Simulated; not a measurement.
# C2Si at 10 levels of theory: results, times and hardware

C2Si has 3 atoms, and is taken here with a charge of +1 and with spin multiplicity 2. A run at the CCSDT(Q)/cc-pVTZ level (94 basis functions) took 27 s, on one NVIDIA H100 GPU and 2 threads of an AMD EPYC 7R13 (Zen 3).

Neighbour distances: Si–C 1.84 Å, C–C 1.26 Å. Single points, computed with an electronic-structure code. Settings: unrestricted.

| Method | Basis | Energy (hartree) | Correlation energy (hartree) | Wall time | Hardware | Notes |
| --- | --- | --- | --- | --- | --- | --- |
| PBE | cc-pVTZ (94 functions) | −364.95782 | – | 7.5 s | 1 × NVIDIA H100 + 2 threads, AMD EPYC 7R13 (Zen 3) |  |
| r²SCAN | cc-pVTZ (94 functions) | −365.12334 | – | 13 s | 1 × NVIDIA H100 + 2 threads, AMD EPYC 7R13 (Zen 3) |  |
| HF | cc-pVTZ (94 functions) | −364.20595 | – | 4.0 s | 1 thread, AMD EPYC 7R13 (Zen 3) |  |
| B3LYP | cc-pVTZ (94 functions) | −365.21479 | – | 7.0 s | 1 × NVIDIA H100 + 2 threads, AMD EPYC 7R13 (Zen 3) |  |
| PBE0 | cc-pVTZ (94 functions) | −364.97571 | – | 10 s | 1 × NVIDIA H100 + 2 threads, AMD EPYC 7R13 (Zen 3) |  |
| ωB97M-V | cc-pVTZ (94 functions) | −365.16271 | – | 13 s | 1 × NVIDIA H100 + 2 threads, AMD EPYC 7R13 (Zen 3) |  |
| B2PLYP | cc-pVTZ (94 functions) | −365.01807 | – | 7.5 s | 1 × NVIDIA H100 + 2 threads, AMD EPYC 7R13 (Zen 3) | 7 frozen orbitals |
| RPA@PBE | cc-pVTZ (94 functions) | −364.75608 | −0.59466 | 14 s | 1 × NVIDIA H100 + 2 threads, AMD EPYC 7R13 (Zen 3) | 7 frozen orbitals |
| CCSD(T) | cc-pVTZ (94 functions) | −364.58822 | −0.38226 | 15 s | 1 × NVIDIA H100 + 2 threads, AMD EPYC 7R13 (Zen 3) | 7 frozen orbitals |
| CCSD(T) | def2-QZVPP (184 functions) | −364.61687 | −0.40037 | 67 s | 4 threads, Arm Neoverse V1 | 7 frozen orbitals |
| CCSDT(Q) | cc-pVTZ (94 functions) | −364.59274 | −0.38678 | 27 s | 1 × NVIDIA H100 + 2 threads, AMD EPYC 7R13 (Zen 3) | 7 frozen orbitals |

No ratio to PBE/cc-pVTZ is drawn for the higher levels, because of different hardware or settings or searches for a lower state. ⟨S²⟩ of the unrestricted determinant reaches 0.93, against 0.75 for a pure spin state. CCSDT(Q)/cc-pVTZ lies 4.52 millihartree below CCSD(T)/cc-pVTZ. The T1 diagnostic reaches 0.091, so coupled cluster is less dependable here than usual. A busy host probably lengthened the runs of PBE/cc-pVTZ, r²SCAN/cc-pVTZ and CCSD(T)/cc-pVTZ.

The CCSDT(Q)/cc-pVTZ run was launched with `dft run in.yaml --threads 2 --pin off --events-out ev --progress --plain --max-ram 24576MiB --backend cuda --devices 0, --max-vram 18GiB`.

Times are wall-clock times, each measured once on a host shared with other jobs, which makes it rough. Other jobs may have used the GPU too. The program was a development build of December 2026, and later builds may differ in speed. Unless noted, its times include a search for a lower state from other starts. Results belong to these settings; their convergence is not shown here.
